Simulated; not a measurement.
# Timings for GaH4SeO2: HF and r²SCAN

GaH4SeO2 (SMILES [OH+]=[Ga-3].[OH+]=[SeH2+2]) has 8 atoms, and is taken here with a charge of +1 and with spin multiplicity 1. A run at the r²SCAN-D4/def2-SVP level (112 basis functions) took 3.9 s, on 2 threads of an Arm Neoverse N1. Every run below took under ten seconds.

Neighbour distances: Se–O 1.72 Å, Ga–O 1.98 Å, Se–H 1.46 to 1.48 Å, O–H 0.96 to 0.97 Å. No bond of normal length joins GaHO and H3SeO, which come within 2.39 Å. Single points, run with an electronic-structure code. Hardware for each run: 2 threads of an Arm Neoverse N1.
- r²SCAN-D4 (def2-SVP, 112 functions; no search from other starts): 3.9 s; energy −4478.22787 hartree
- HF (STO-3G, 50 functions): 4.2 s; energy −4424.09475 hartree

No ratio is drawn from the two times, since the runs differ in settings.

The r²SCAN-D4/def2-SVP run was launched with `dft run input.yaml --threads 2 --pin off --max-ram 4350MiB --events-out events.jsonl --progress --plain --runs-dir runs`.

Each time is the wall time of a single run on a shared host, where other jobs can slow it. The times of the program are those of a development build of December 2026. Unless noted, its times include a search for a lower state from other starts. Results belong to these settings; their convergence is not shown here.
